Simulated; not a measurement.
# Timings for SiN2H5Br: PBE, CCSD(T) and more

SiN2H5Br has 9 atoms, and is taken here as neutral and with spin multiplicity 1. A run at the CCSD(T)/def2-TZVPP level (222 basis functions) needed 2.4 min, on 4 threads of an Arm Neoverse V1. Every run below took under five minutes.

Neighbour distances: Si–Br 2.36 Å, Si–N 1.74 to 2.06 Å, N–H 1.01 to 1.02 Å. The geometry need not be a minimum. Single points, run with an electronic-structure code. Hardware for each run: 4 threads of an Arm Neoverse V1.

| Method | Basis | Energy (hartree) | Correlation energy (hartree) | HOMO–LUMO gap (eV) | Wall time | Notes |
| --- | --- | --- | --- | --- | --- | --- |
| BLYP-D4 | def2-TZVPP (222 functions) | −2976.29460 | – | – | 2.3 s |  |
| PBE-D4 | def2-TZVPP (222 functions) | −2975.63155 | – | – | 2.5 s |  |
| B97M-V | def2-TZVPP (222 functions) | −2975.73779 | – | – | 9.5 s |  |
| r²SCAN-D4 | def2-TZVPP (222 functions) | −2976.19158 | – | – | 4.6 s |  |
| HF | STO-3G (42 functions) | −2940.69525 | – | – | 0.26 s |  |
| B3LYP-D4 | def2-TZVPP (222 functions) | −2976.35997 | – | – | 2.9 s |  |
| PBE0-D4 | def2-TZVPP (222 functions) | −2975.75349 | – | 5.77 | 3.4 s |  |
| ωB97M-V | def2-TZVPP (222 functions) | −2976.08804 | – | – | 9.5 s |  |
| PBE-QIDH | def2-TZVPP (222 functions) | −2975.33744 | – | – | 6.5 s | 16 frozen orbitals |
| MP2 | def2-QZVPP (423 functions) | −2974.54458 | −1.19186 | – | 23 s | 16 frozen orbitals |
| RPA@PBE | def2-TZVPP (222 functions) | −2974.55646 | −1.31782 | – | 5.5 s | 16 frozen orbitals |
| CCSD(T) | def2-TZVPP (222 functions) | −2974.18504 | −0.89600 | – | 2.4 min | 16 frozen orbitals |

On like hardware and at like settings, PBE-QIDH/def2-TZVPP took about 2.7 times as long as PBE-D4/def2-TZVPP, RPA@PBE/def2-TZVPP about 2.2 times and CCSD(T)/def2-TZVPP about 58 times. No ratio to PBE-D4/def2-TZVPP is drawn for MP2/def2-QZVPP, since the runs differ in settings.

The CCSD(T)/def2-TZVPP run was launched with `dft run in.yaml --threads 4 --pin off --events-out ev --progress --plain --max-ram 9574MiB`.

Each time is the wall time of a single run on a shared host, where other jobs can slow it. The times of the program are those of a development build of December 2026. Unless noted, its times include a search for a lower state from other starts. Results belong to these settings; their convergence is not shown here.
